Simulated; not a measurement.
How long does CCSD(T) take for CH5BSi2?

CH5BSi2 has 9 atoms, and is taken here as neutral and with spin multiplicity 1. A run at the CCSD(T)/def2-TZVPP level (216 basis functions) needed 74 s, on 2 threads of an Arm Neoverse V2. Every run below took under five minutes.

Neighbour distances include: Si–Si 2.34 Å, Si–C 1.68 Å, B–C 1.35 Å, Si–H 1.48 to 1.49 Å. Single points, computed with an electronic-structure code. Settings: def2-TZVPP (216 functions). Hardware for each run: 2 threads of an Arm Neoverse V2.

Method     Energy (hartree)  Correlation energy (hartree)  HOMO–LUMO gap (eV)  Wall time  Notes
PBE-D4     −644.48421        –                             –                   2.9 s
r²SCAN-D4  −644.78087        –                             –                   5.5 s
B3LYP-D4   −644.94355        –                             –                   3.5 s
PBE0-D4    −644.54653        –                             3.67                3.9 s
ωB97M-V    −644.79171        –                             –                   12 s
CCSD(T)    −643.81890        −0.55952                      –                   74 s       12 frozen orbitals

On like hardware and at like settings, r²SCAN-D4 took about 1.9 times as long as PBE-D4, ωB97M-V about 4.2 times and CCSD(T) about 26 times.

The CCSD(T) run was launched with:
    dft run in.yaml --threads 2 --pin off --events-out ev --progress --plain --max-ram 4352MiB

Times are wall-clock times, each measured once on a host shared with other jobs, which makes it rough. The times of the program are those of a development build of December 2026. Unless noted, its times include a search for a lower state from other starts. Results belong to these settings; their convergence is not shown here.
